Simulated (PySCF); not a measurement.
# What KT3 and PBE0 cost for C3H9Cl2P3Si

C3H9Cl2P3Si (SMILES P[Si](P)(P)C=CC(Cl)Cl) has 18 atoms, and is taken here as neutral and with spin multiplicity 1. A run at the PBE0/def2-SVP level (195 basis functions) needed 16 s in PySCF, on 1 thread of an Arm Neoverse V2. Every run below took under a minute.

Neighbour distances include: Si–P 2.27 to 2.28 Å, C–Cl 1.78 to 1.79 Å, Si–C 1.91 Å, C–C 1.33 to 1.49 Å. Single point, run with PySCF 2.14.0 (with in-house routines). Settings: def2-SVP (195 functions); density fitting. PBE0 took 16 s on 1 thread of an Arm Neoverse V2. Result: energy −2351.92279 hartree, HOMO–LUMO gap 5.56 eV, dipole 2.66 D.

The geometry is the same as above. NMR calculation, computed with PySCF 2.14.0 (with in-house routines). Settings: 6-31G* (168 functions); density fitting. KT3 took 49 s on 1 thread of an Arm Neoverse V2. Result: mean C shielding 82.1 ppm, mean H shielding 29.25 ppm, HOMO–LUMO gap 3.72 eV.

Each time is the wall time of a single run on a host shared with other jobs, which makes it rough. Results belong to these settings; their convergence is not shown here.
